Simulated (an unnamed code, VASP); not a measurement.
# Si15: results and run times by method

The system is a supercell of composition Si15 with a charge of −2 per cell. A relaxation of the atoms at the r²SCAN level (15 atoms, 2×2×2 k mesh) needed 36 s in the unnamed code, on 8 threads of an Intel Xeon at 2.5 GHz (Skylake/Cascade Lake).

Starting cell: 15 atoms, edges of 7.699 Å, angles of 60°, 21.51 Å³ per atom. Relaxation of the atoms, computed with the unnamed code. Further output: fields on a grid. Settings: plane waves to 500 eV with PAW; a 2×2×2 k mesh; no spin polarisation. r²SCAN took 36 s on 8 threads of an Intel Xeon at 2.5 GHz (Skylake/Cascade Lake). Result: no gap.

Another structure of this composition, at the start: 15 atoms, edges of 7.736 Å, angles of 60°, 21.82 Å³ per atom. Relaxation of the atoms, run with VASP 6.6.1. Settings: plane waves to 520 eV with PAW (Si); a 2×2×2 k mesh; no spin polarisation; PBE. Result: no gap.

The r²SCAN run was launched with `dft run input.yaml --threads 8 --pin off --max-ram 20480MiB --backend cpu --events-out ev --progress --plain --runs-dir out`.

Times are wall-clock times, each measured once on a shared host, where other jobs can slow it. The unnamed code was a development build of December 2026, and later builds may differ in speed. The 2×2×2 mesh is coarse, and a denser one would cost more. The results hold for the settings shown, and need not be converged.
